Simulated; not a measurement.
# How long does r²SCAN take for Cu16N2?

The system is a slab of composition Cu16N2. A run at the r²SCAN level (18 atoms, 6×6×1 k mesh) finished in 4.7 s, on one NVIDIA H100 GPU and 2 threads of an AMD EPYC 7R13 (Zen 3). Every run below took under ten seconds.

Cell: 18 atoms, edges of 5.105, 5.105 and 21.915 Å, angles of 90°. Single points with forces, run with an electronic-structure code. Settings: a 6×6×1 k mesh; no spin polarisation. Hardware for each run: one NVIDIA H100 GPU and 2 threads of an AMD EPYC 7R13 (Zen 3).

| Method | Basis | Gap (eV) | Largest force (eV/Å) | Wall time |
| --- | --- | --- | --- | --- |
| PBE | PAW, 420 eV | none | 0.319 | 4.0 s |
| RPBE | PAW, 420 eV | none | 0.325 | 3.5 s |
| r²SCAN | PAW, 500 eV | none | 0.364 | 4.7 s |

No ratio to PBE is drawn for r²SCAN, since the runs differ in settings.

Each time is the wall time of a single run on a host shared with other jobs, which makes it rough. Other jobs may have used the GPU too. The program was a development build of December 2026, and later builds may differ in speed. The results hold for the settings shown, and need not be converged.
